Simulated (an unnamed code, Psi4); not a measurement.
What PBE and CCSD(T) cost for C5H10O

C5H10O has 16 atoms, and is taken here with a charge of +1 and with spin multiplicity 2. A run at the CCSD(T)/def2-TZVPP level (326 basis functions) finished in 53 s in the unnamed code, on one NVIDIA H100 GPU and 2 threads of an AMD EPYC 7R13 (Zen 3).

Neighbour distances: C–O 1.41 Å, C–C 1.52 to 1.53 Å, C–H 1.09 to 1.10 Å. Single points, computed with the unnamed code. Settings: unrestricted. Each run used one NVIDIA H100 GPU and 2 threads of an AMD EPYC 7R13 (Zen 3).

Method     Basis                       Energy (hartree)  Correlation energy (hartree)  Wall time  Notes
PBE-D4     def2-TZVPP (326 functions)  −271.19357        –                             3.9 s
r²SCAN-D4  def2-TZVPP (326 functions)  −271.37762        –                             4.6 s
B3LYP-D4   def2-TZVPP (326 functions)  −271.55156        –                             3.6 s
PBE0-D4    def2-TZVPP (326 functions)  −271.21727        –                             3.2 s
ωB97M-V    def2-TZVPP (326 functions)  −271.39268        –                             6.0 s
B2PLYP     def2-TZVPP (326 functions)  −271.28299        –                             4.1 s      6 frozen orbitals
MP2        def2-QZVPP (642 functions)  −270.92236        −1.10505                      12 s       6 frozen orbitals
CCSD(T)    def2-TZVPP (326 functions)  −270.95557        −1.15047                      53 s       6 frozen orbitals

No ratio to PBE-D4/def2-TZVPP is drawn for the higher levels, because of different settings or searches for a lower state.

Another geometry was used too. Neighbour distances: C–O 1.41 Å, C–C 1.52 Å, C–H 1.09 to 1.10 Å. Single points, run with Psi4 1.11. Settings: unrestricted.

Method  Basis                   Energy (hartree)  Correlation energy (hartree)  Hardware                                              Notes
PBE     6-31G* (104 functions)  −271.08250        –                             1 thread, Intel Xeon Platinum 8259CL (Cascade Lake)   also forces
r²SCAN  6-31G* (104 functions)  −271.26876        –                             1 thread, Intel Xeon 6975P-C (Granite Rapids)         also forces
HF      6-31G* (104 functions)  −269.70581        –                             1 thread, Intel Xeon Platinum 8259CL (Cascade Lake)   also forces
B3LYP   6-31G* (110 functions)  −271.43611        –                             1 thread, Intel Xeon Platinum 8559C (Emerald Rapids)  Cartesian functions; also forces
B2PLYP  6-31G* (104 functions)  −271.10441        –                             1 thread, Intel Xeon Platinum 8259CL (Cascade Lake)   6 frozen orbitals; density fitting for correlation
MP2     6-31G* (104 functions)  −270.48344        −0.77763                      1 thread, Intel Xeon Platinum 8259CL (Cascade Lake)   6 frozen orbitals

No ratio to PBE is drawn for the higher levels, since the runs differ in hardware or settings.

The CCSD(T)/def2-TZVPP run was launched with:
    dft run in.yaml --threads 2 --pin off --events-out ev --progress --plain --max-ram 22528MiB --backend cuda --devices 0, --max-vram 18GiB

Times are wall-clock times, each measured once on a shared host, where other jobs can slow it. Other jobs may have used the GPU too. The unnamed code was a development build of December 2026, and later builds may differ in speed. Unless noted, its times include a search for a lower state from other starts. The results hold for the settings shown, and need not be converged.
